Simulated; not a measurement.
C4H3BClF at 2 levels of theory: results, times and hardware

C4H3BClF (SMILES FC1=C(Cl)C=CB1) has 10 atoms, and is taken here as neutral and with spin multiplicity 1. A run at the r²SCAN-D4/def2-SVP level (117 basis functions) finished in 1.2 s, on 2 threads of an Intel Xeon 6975P-C (Granite Rapids).

Neighbour distances include: C–Cl 1.70 Å, C–F 1.35 Å, C–C 1.33 to 1.49 Å, B–C 1.56 to 1.58 Å. Single points, computed with an electronic-structure code. Hardware for each run: 2 threads of an Intel Xeon 6975P-C (Granite Rapids).

Method     Basis                     Energy (hartree)  HOMO–LUMO gap (eV)  Wall time  Notes
r²SCAN-D4  def2-SVP (117 functions)  −738.51365        1.57                1.2 s      no search from other starts
HF         STO-3G (42 functions)     −728.27803        –                   0.16 s

No ratio is drawn from the two times, since the runs differ in settings.

The r²SCAN-D4/def2-SVP run was launched with:
    dft run input.yaml --threads 2 --pin off --max-ram 5220MiB --events-out events.jsonl --progress --plain --runs-dir runs

Times are wall-clock times, each measured once on a shared host, where other jobs can slow it. The program was a development build of December 2026, and later builds may differ in speed. Unless noted, its times include a search for a lower state from other starts. The results hold for the settings shown, and need not be converged.
